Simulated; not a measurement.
# Timings for C5H4F4: HF and r²SCAN

C5H4F4 (SMILES CC(F)=CC(F)=C(F)F) has 13 atoms, and is taken here as neutral and with spin multiplicity 1. A run at the r²SCAN-D4/def2-SVP level (146 basis functions) took 1.5 s, on 4 threads of an Arm Neoverse V2.

Neighbour distances: C–F 1.33 to 1.35 Å, C–C 1.33 to 1.48 Å, C–H 1.08 to 1.09 Å. Single points, run with an electronic-structure code. Each one ran with 4 threads of an Arm Neoverse V2.
- r²SCAN-D4 (def2-SVP, 146 functions; no search from other starts): 1.5 s; energy −591.51830 hartree
- HF (STO-3G, 49 functions): 0.16 s; energy −581.43197 hartree

No cost ratio is given, since the runs differ in settings.

The r²SCAN-D4/def2-SVP run was launched with `dft run input.yaml --threads 4 --pin off --max-ram 7830MiB --events-out events.jsonl --progress --plain --runs-dir runs`.

Each time is the wall time of a single run on a host shared with other jobs, which makes it rough. The times of the program are those of a development build of December 2026. Unless noted, its times include a search for a lower state from other starts. Results belong to these settings; their convergence is not shown here.
